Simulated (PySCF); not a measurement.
# What r²SCAN and B3LYP cost for C4H5S

C4H5S (SMILES c1cc[sH+]c1) has 10 atoms, and is taken here with a charge of +1 and with spin multiplicity 1. A run at the B3LYP-D3(BJ)/def2-TZVP level (191 basis functions) needed 6.5 s in PySCF, on 1 thread of an Arm Neoverse V2. Every run below took under a minute.

Neighbour distances: C–S 1.77 Å, C–C 1.35 to 1.46 Å, S–H 1.37 Å, C–H 1.09 Å. Single points, computed with PySCF 2.14.0 (with in-house routines). Settings: def2-TZVP (191 functions); density fitting. Hardware for each run: 1 thread of an Arm Neoverse V2.
- r²SCAN-D3(BJ): 19 s; energy −553.25034 hartree, HOMO–LUMO gap 3.93 eV
- HF: 2.0 s; energy −551.67437 hartree, HOMO–LUMO gap 11.53 eV
- B3LYP-D3(BJ): 6.5 s; energy −553.40335 hartree, HOMO–LUMO gap 5.18 eV
- CAM-B3LYP-D3(BJ): 7.0 s; energy −553.28937 hartree, HOMO–LUMO gap 8.04 eV
- PBE0-D3(BJ): 6.4 s; energy −553.04885 hartree, HOMO–LUMO gap 5.61 eV

No ratio to r²SCAN-D3(BJ) is drawn for B3LYP-D3(BJ), CAM-B3LYP-D3(BJ) or PBE0-D3(BJ), since the runs differ in settings.

Each time is the wall time of a single run on a shared host, where other jobs can slow it. Results belong to these settings; their convergence is not shown here.
